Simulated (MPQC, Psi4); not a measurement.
# SiH3I at 2 levels of theory: results, times and hardware

SiH3I has 5 atoms, and is taken here with a charge of −1 and with spin multiplicity 2. A run at the CAM-LDA0/def2-QZVPP level (242 basis functions) finished in 27 s in Psi4, on 1 thread of an Intel Xeon Platinum 8275CL (Skylake/Cascade Lake).

Neighbour distances: Si–I 2.46 Å, Si–H 1.45 Å. Single point, run with Psi4 1.11. Settings: def2-QZVPP (242 functions); unrestricted; density fitting; core potential. CAM-LDA0 took 27 s on 1 thread of an Intel Xeon Platinum 8275CL (Skylake/Cascade Lake). Result: energy −588.26137 hartree.

The highest filled level lies above zero in at least one run, where the extra charge is then held only by the finite basis.

Another geometry was used too. Neighbour distances: Si–I 2.44 Å, Si–H 1.48 Å. Single point, computed with MPQC 2.3.1. Settings: 3-21G (50 functions); unrestricted; started from an earlier run. HF took 3.6 s on 1 thread of an Intel Xeon 6975P-C (Granite Rapids). Result: energy −7176.37510 hartree.

The CAM-LDA0/def2-QZVPP run was launched with `python h3isi.py`.

Times are wall-clock times, each measured once on a host shared with other jobs, which makes it rough. The results hold for the settings shown, and need not be converged.
